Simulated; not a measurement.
# Timings for YbAl2Ge2: PBE and r²SCAN

The system is a crystal of composition YbAl2Ge2. A run at the r²SCAN level (10 atoms, 6×6×6 k mesh) needed 3.3 min, on 1 thread of an Arm Neoverse V1. Every run below took under ten minutes.

Cell: 10 atoms, space group Fddd, edges of 7.013, 6.792 and 6.608 Å, angles of 63.1°, 59.7° and 57.2°, 22.14 Å³ per atom. Single points with forces and stress, run with an electronic-structure code. Settings: a 6×6×6 k mesh; no spin polarisation. Each one ran with 1 thread of an Arm Neoverse V1.

| Method | Basis | Gap (eV) | Pressure (GPa) | Largest force (eV/Å) | Wall time | Notes |
| --- | --- | --- | --- | --- | --- | --- |
| PBE | PAW, 420 eV | none | 0.0 | 0.001 | 5.8 min | also bands on a path, DOS, Bader charges, populations and fields on a grid |
| r²SCAN | PAW, 500 eV | none | −1.6 | 0.099 | 3.3 min |  |

No cost ratio is given, since the runs differ in settings.

The r²SCAN run was launched with `dft run input.yaml --threads 1 --pin off --max-ram 2560MiB --backend cpu --events-out ev --progress --plain --runs-dir out`.

Each time is the wall time of a single run on a shared host, where other jobs can slow it. The program was a development build of December 2026, and later builds may differ in speed. The results hold for the settings shown, and need not be converged.
